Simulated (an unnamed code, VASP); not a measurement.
# What HSE06 cost for TiSn7O16

The system is a periodic cell of composition TiSn7O16. A run at the HSE06 level (72 atoms, 1×1×1 k mesh) needed 5.3 min in the unnamed code, on 7 threads of an Arm Neoverse V2.

Cell: 72 atoms, edges of 9.497, 9.497 and 9.540 Å, angles of 90°, 11.95 Å³ per atom. Single point with forces, populations and analysis of states, computed with the unnamed code. Settings: plane waves to 420 eV with PAW; a 1×1×1 k mesh; no spin polarisation. HSE06 took 5.3 min on 7 threads of an Arm Neoverse V2. Result: gap 3.26 eV, largest force 0.185 eV/Å.

The cell is the same as above. Single point with forces and stress, computed with VASP 6.6.1. Settings: plane waves to 520 eV with PAW (O, Sn_d, Ti_sv); a 1×1×1 shifted k mesh; no spin polarisation; symmetry off. PBEsol result: gap 2.37 eV, pressure 0.7 GPa, largest force 0.043 eV/Å.

A busy host probably lengthened the run of PBEsol.

Times are wall-clock times, each measured once on a host shared with other jobs, which makes it rough. The unnamed code was a development build of December 2026, and later builds may differ in speed. Gaps are read on the k mesh, which can miss the band edges. The results hold for the settings shown, and need not be converged.
